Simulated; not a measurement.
GaAl2: results and run times by method

GaAl2 has 3 atoms, and is taken here with a charge of +1 and with spin multiplicity 1. A run at the CCSDTQ/cc-pVDZ level (63 basis functions) finished in 7.5 s, on one NVIDIA H100 GPU and 2 threads of an AMD EPYC 7R13 (Zen 3). Every run below took under five minutes.

Neighbour distances: Ga–Al 2.49 Å, Al–Al 2.53 Å. Single points, computed with an electronic-structure code.

Method    Basis                    Energy (hartree)  Correlation energy (hartree)  Wall time  Hardware                                            Notes
PBE       cc-pVTZ (111 functions)  −2408.90991       –                             38 s       1 thread, AMD EPYC 7R13 (Zen 3)                     unrestricted
r²SCAN    cc-pVTZ (111 functions)  −2409.39586       –                             2.1 min    1 thread, AMD EPYC 7R13 (Zen 3)                     unrestricted
HF        cc-pVTZ (111 functions)  −2406.86302       –                             22 s       1 thread, AMD EPYC 7R13 (Zen 3)                     unrestricted
B3LYP     cc-pVTZ (111 functions)  −2409.55093       –                             65 s       1 thread, AMD EPYC 7R13 (Zen 3)                     unrestricted
PBE0      cc-pVTZ (111 functions)  −2408.98418       –                             46 s       1 thread, AMD EPYC 7R13 (Zen 3)                     unrestricted
ωB97M-V   cc-pVTZ (111 functions)  −2409.32745       –                             1.9 min    1 thread, AMD EPYC 7R13 (Zen 3)                     unrestricted
B2PLYP    cc-pVTZ (111 functions)  −2408.81270       –                             72 s       1 thread, AMD EPYC 7R13 (Zen 3)                     24 frozen orbitals; unrestricted
RPA@PBE   cc-pVTZ (111 functions)  −2407.14378       −0.32860                      57 s       1 thread, AMD EPYC 7R13 (Zen 3)                     24 frozen orbitals; unrestricted
CCSD(T)   cc-pVTZ (111 functions)  −2407.04983       −0.21912                      11 s       1 thread, AMD EPYC 7R13 (Zen 3)                     24 frozen orbitals
CCSDT(Q)  cc-pVTZ (111 functions)  −2407.05306       −0.22234                      20 s       1 × NVIDIA H100 + 2 threads, AMD EPYC 7R13 (Zen 3)  24 frozen orbitals
CCSDTQ    cc-pVDZ (63 functions)   −2406.94714       −0.19985                      7.5 s      1 × NVIDIA H100 + 2 threads, AMD EPYC 7R13 (Zen 3)  24 frozen orbitals

No ratio to PBE/cc-pVTZ is drawn for the higher levels, because of different hardware or settings or searches for a lower state. ⟨S²⟩ of the unrestricted determinant reaches 1.50, against 0.00 for a pure spin state. CCSDT(Q)/cc-pVTZ lies 3.23 millihartree below CCSD(T)/cc-pVTZ.

The CCSDTQ/cc-pVDZ run was launched with:
    dft run in.yaml --threads 2 --pin off --events-out ev --progress --plain --max-ram 15360MiB --backend cuda --devices 0, --max-vram 18GiB

Each time is the wall time of a single run on a host shared with other jobs, which makes it rough. Other jobs may have used the GPU too. The times of the program are those of a development build of December 2026. Unless noted, its times include a search for a lower state from other starts. Results belong to these settings; their convergence is not shown here.
